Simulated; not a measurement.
# C4H2ClF3N2: results and run times by method

C4H2ClF3N2 (SMILES FC(F)(F)c1c[nH]nc1Cl) has 12 atoms, and is taken here as neutral and with spin multiplicity 1. A run at the CCSD(T)/def2-SVP level (154 basis functions) took 3.4 min, on 2 threads of an Intel Xeon at 2.5 GHz (Skylake/Cascade Lake).

Neighbour distances include: C–Cl 1.72 Å, C–F 1.34 to 1.35 Å, N–N 1.34 Å, C–N 1.32 to 1.35 Å. Single points, run with an electronic-structure code. Each run used 2 threads of an Intel Xeon at 2.5 GHz (Skylake/Cascade Lake).
- MP2 (def2-TZVPP, 349 functions; 14 frozen orbitals): 54 s; energy −1021.52310 hartree, correlation energy −1.95375 hartree
- CCSD(T) (def2-SVP, 154 functions; 14 frozen orbitals): 3.4 min; energy −1020.34570 hartree, correlation energy −1.60572 hartree

No ratio is drawn from the two times, since the runs differ in settings.

Another geometry was used too. Neighbour distances include: C–Cl 1.69 Å, C–F 1.34 Å, N–N 1.33 Å, C–N 1.32 to 1.34 Å. Single point, run with an electronic-structure code. Settings: def2-SVP (154 functions); no search from other starts. r²SCAN-D4 took 8.1 s on 2 threads of an Intel Xeon at 2.5 GHz (Skylake/Cascade Lake). Result: energy −1021.99141 hartree, HOMO–LUMO gap 5.63 eV.

The CCSD(T)/def2-SVP run was launched with `dft run input.yaml --threads 2 --pin off --max-ram 5220MiB --events-out events.jsonl --progress --plain --runs-dir runs`.

Each time is the wall time of a single run on a host shared with other jobs, which makes it rough. The times of the program are those of a development build of December 2026. Unless noted, its times include a search for a lower state from other starts. Results belong to these settings; their convergence is not shown here.
